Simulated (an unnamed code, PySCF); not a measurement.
# C4H7B at 4 levels of theory: results, times and hardware

C4H7B (SMILES CBC#CC) has 12 atoms, and is taken here as neutral and with spin multiplicity 1. A run at the MP2/def2-TZVPP level (253 basis functions) finished in 4.5 s in the unnamed code, on 2 threads of an Intel Xeon at 2.7 GHz.

Neighbour distances: C–C 1.22 to 1.45 Å, B–C 1.51 to 1.56 Å, C–H 1.10 to 1.11 Å, B–H 1.21 Å. Single points, run with the unnamed code. Hardware for each run: 2 threads of an Intel Xeon at 2.7 GHz.
- MP2 (def2-TZVPP, 253 functions; 5 frozen orbitals): 4.5 s; energy −181.00091 hartree, correlation energy −0.74740 hartree
- CCSD(T) (def2-SVP, 105 functions; 5 frozen orbitals): 6.0 s; energy −180.74793 hartree, correlation energy −0.69192 hartree

No ratio is drawn from the two times, since the runs differ in settings.

Neighbour distances: C–C 1.22 to 1.45 Å, B–C 1.51 to 1.56 Å, C–H 1.10 to 1.11 Å, B–H 1.21 Å. NMR calculation, computed with PySCF 2.14.0 (with in-house routines). Settings: pcSseg-2 (278 functions); density fitting; WP04. Result: mean C shielding 108.5 ppm, mean H shielding 29.46 ppm, HOMO–LUMO gap 4.96 eV.

Another geometry was used too. Neighbour distances: C–C 1.21 to 1.44 Å, B–C 1.50 to 1.58 Å, C–H 1.09 Å, B–H 1.17 Å. Single point, computed with the unnamed code. Settings: def2-SVP (105 functions); no search from other starts. r²SCAN-D4 took 1.8 s on 2 threads of an Intel Xeon at 2.7 GHz. Result: energy −181.17838 hartree.

The MP2/def2-TZVPP run was launched with `dft run input.yaml --threads 2 --pin off --max-ram 4350MiB --events-out events.jsonl --progress --plain --runs-dir runs`.

Times are wall-clock times, each measured once on a shared host, where other jobs can slow it. The times of the unnamed code are those of a development build of December 2026. Unless noted, its times include a search for a lower state from other starts. The results hold for the settings shown, and need not be converged.
